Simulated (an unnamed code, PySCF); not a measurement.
# Timings for GeH3O3Cl: PBE, CCSD(T) and more

GeH3O3Cl (SMILES [OH][Ge]([OH])([OH])[Cl]) has 8 atoms, and is taken here as neutral and with spin multiplicity 1. A run at the CCSD(T)/def2-TZVPP level (225 basis functions) finished in 2.8 s in the unnamed code, on one NVIDIA H100 GPU and 2 threads of an AMD EPYC 7R13 (Zen 3).

Neighbour distances: Ge–Cl 2.15 Å, Ge–O 1.75 Å, O–H 0.96 Å. Single points, computed with the unnamed code.

| Method | Basis | Energy (hartree) | Correlation energy (hartree) | HOMO–LUMO gap (eV) | Dipole (D) | Wall time | Hardware | Notes |
| --- | --- | --- | --- | --- | --- | --- | --- | --- |
| PBE-D4 | def2-TZVPP (225 functions) | −2764.20413 | – | 6.06 | 0.82 | 3.2 s | 2 threads, AMD EPYC 7R13 (Zen 3) | also forces |
| r²SCAN-D4 | def2-TZVPP (225 functions) | −2764.79529 | – | 6.88 | 0.87 | 6.0 s | 2 threads, AMD EPYC 7R13 (Zen 3) | also forces |
| B3LYP-D4 | def2-TZVPP (225 functions) | −2765.00559 | – | 8.04 | 0.97 | 6.0 s | 2 threads, AMD EPYC 7R13 (Zen 3) | also forces |
| PBE0-D4 | def2-TZVPP (225 functions) | −2764.29137 | – | 8.71 | – | 4.1 s | 2 threads, AMD EPYC 7R13 (Zen 3) |  |
| ωB97M-V | def2-TZVPP (225 functions) | −2764.73934 | – | 12.89 | 1.00 | 15 s | 2 threads, AMD EPYC 7R13 (Zen 3) | also forces |
| B2PLYP | def2-TZVPP (225 functions) | −2764.30259 | – | – | – | 7.5 s | 2 threads, AMD EPYC 7R13 (Zen 3) | 17 frozen orbitals |
| MP2 | def2-QZVPP (420 functions) | −2763.03275 | −1.50016 | – | – | 2.8 s | 1 × NVIDIA H100 + 2 threads, AMD EPYC 7R13 (Zen 3) | 17 frozen orbitals |
| CCSD(T) | def2-TZVPP (225 functions) | −2762.68258 | −1.21596 | – | – | 2.8 s | 1 × NVIDIA H100 + 2 threads, AMD EPYC 7R13 (Zen 3) | 17 frozen orbitals |

No ratio to PBE-D4/def2-TZVPP is drawn for the higher levels, because of different hardware or settings or possibly different loads on the hosts. A busy host probably lengthened the runs of PBE-D4/def2-TZVPP, r²SCAN-D4/def2-TZVPP and PBE0-D4/def2-TZVPP.

Another geometry was used too. Neighbour distances: Ge–Cl 2.13 Å, Ge–O 1.75 to 1.76 Å, O–H 0.96 Å. Single points, computed with PySCF 2.14.0. Each one ran with 1 thread of an Intel Xeon at 2.7 GHz.

| Method | Basis | Energy (hartree) | Correlation energy (hartree) | HOMO–LUMO gap (eV) | Dipole (D) | Notes |
| --- | --- | --- | --- | --- | --- | --- |
| BP86 | def2-SVP (107 functions) | −2764.52565 | – | 5.95 | 1.38 | also forces |
| TPSS | 3-21G (68 functions) | −2751.27128 | – | 5.80 | 2.26 | also forces |
| HF | def2-SVP (107 functions) | −2760.73935 | – | 16.33 | 1.43 | also forces |
| PBE0 | def2-SVP (107 functions) | −2763.56803 | – | 8.77 | 1.39 | also forces |
| CCSD(T) | cc-pVDZ (102 functions) | −2762.16484 | −0.85399 | – | – | 17 frozen orbitals |

Neighbour distances at the start: Ge–Cl 2.10 Å, Ge–O 1.72 Å, O–H 0.96 Å. Geometry optimisation, computed with the unnamed code. Settings: def2-TZVP (196 functions). PBE0-D4 took 9.5 s on one NVIDIA H100 GPU and 2 threads of an AMD EPYC 7R13 (Zen 3). Result: energy −2764.28655 hartree, dipole 1.01 D.

A busy host probably lengthened the run of PBE0-D4.

The CCSD(T)/def2-TZVPP run was launched with `dft run in.yaml --threads 2 --pin off --events-out ev --progress --plain --max-ram 22528MiB --backend cuda --devices 0, --max-vram 18GiB`.

Times are wall-clock times, each measured once on a shared host, where other jobs can slow it. Other jobs may have used the GPU too. The unnamed code was a development build of December 2026, and later builds may differ in speed. Unless noted, its times include a search for a lower state from other starts. The results hold for the settings shown, and need not be converged.
